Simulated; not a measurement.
# How long does r²SCAN take for C3H9GaO?

C3H9GaO (SMILES CCC=[O+][GaH3-]) has 14 atoms, and is taken here as neutral and with spin multiplicity 1. A run at the r²SCAN-D4/def2-SVP level (133 basis functions) took 1.3 s, on 2 threads of an Intel Xeon 6975P-C (Granite Rapids). Every run below took under ten seconds.

Neighbour distances include: Ga–O 2.02 Å, C–O 1.22 Å, C–C 1.47 to 1.52 Å, Ga–H 1.53 to 1.56 Å. Single points, run with an electronic-structure code. Each run used 2 threads of an Intel Xeon 6975P-C (Granite Rapids).

| Method | Basis | Energy (hartree) | Wall time | Notes |
| --- | --- | --- | --- | --- |
| r²SCAN-D4 | def2-SVP (133 functions) | −2119.27226 | 1.3 s | no search from other starts |
| HF | STO-3G (47 functions) | −2092.15635 | 0.22 s |  |

No cost ratio is given, since the runs differ in settings.

The r²SCAN-D4/def2-SVP run was launched with `dft run input.yaml --threads 2 --pin off --max-ram 4350MiB --events-out events.jsonl --progress --plain --runs-dir runs`.

Each time is the wall time of a single run on a host shared with other jobs, which makes it rough. The times of the program are those of a development build of December 2026. Unless noted, its times include a search for a lower state from other starts. Results belong to these settings; their convergence is not shown here.
